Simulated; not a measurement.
# What PBE and r²SCAN cost for LaZn2Al2

The system is a crystal of composition LaZn2Al2. A run at the r²SCAN level (5 atoms, 8×8×6 k mesh) needed 45 s, on 1 thread of an Intel Xeon at 2.5 GHz (Skylake/Cascade Lake). Every run below took under ten minutes.

Starting cell: 10 atoms, space group Pbam, edges of 4.659, 6.210 and 6.094 Å, angles of 90°, 17.63 Å³ per atom. Relaxation of cell and atoms, computed with an electronic-structure code. Settings: plane waves to 420 eV with PAW; a 4×3×3 k mesh; no spin polarisation. PBE took 5.2 min on 1 thread of an Intel Xeon at 2.5 GHz (Skylake/Cascade Lake). Result: relaxed volume 20.10 Å³/atom, no gap.

Another cell: 5 atoms, space group P4/mmm, edges of 4.215, 4.215 and 5.653 Å, angles of 90°, 20.09 Å³ per atom. Single point with forces and stress, run with an electronic-structure code. Settings: plane waves to 500 eV with PAW; an 8×8×6 k mesh; no spin polarisation. r²SCAN took 45 s on 1 thread of an Intel Xeon at 2.5 GHz (Skylake/Cascade Lake). Result: no gap, pressure −1.2 GPa, largest force 0.049 eV/Å.

The r²SCAN run was launched with `dft run input.yaml --threads 1 --pin off --max-ram 2560MiB --backend cpu --events-out ev --progress --plain --runs-dir out`.

Each time is the wall time of a single run on a host shared with other jobs, which makes it rough. The program was a development build of December 2026, and later builds may differ in speed. Results belong to these settings; their convergence is not shown here.
